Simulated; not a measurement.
# What HF and r²SCAN cost for C2H7AlBe

C2H7AlBe (SMILES [BeH2-][Al+][CH2]C) has 11 atoms, and is taken here as neutral and with spin multiplicity 1. A run at the r²SCAN-D4/def2-SVP level (90 basis functions) finished in 1.7 s, on 2 threads of an Arm Neoverse V1. Every run below took under ten seconds.

Neighbour distances include: Al–C 2.03 Å, Be–Al 2.30 Å, C–C 1.55 Å, C–H 1.09 to 1.11 Å. Single points, computed with an electronic-structure code. Hardware for each run: 2 threads of an Arm Neoverse V1.

| Method | Basis | Energy (hartree) | Wall time | Notes |
| --- | --- | --- | --- | --- |
| r²SCAN-D4 | def2-SVP (90 functions) | −337.27676 | 1.7 s | no search from other starts |
| HF | STO-3G (31 functions) | −332.32660 | 0.12 s |  |

No ratio is drawn from the two times, since the runs differ in settings.

The r²SCAN-D4/def2-SVP run was launched with `dft run input.yaml --threads 2 --pin off --max-ram 4350MiB --events-out events.jsonl --progress --plain --runs-dir runs`.

Each time is the wall time of a single run on a host shared with other jobs, which makes it rough. The program was a development build of December 2026, and later builds may differ in speed. Unless noted, its times include a search for a lower state from other starts. The results hold for the settings shown, and need not be converged.
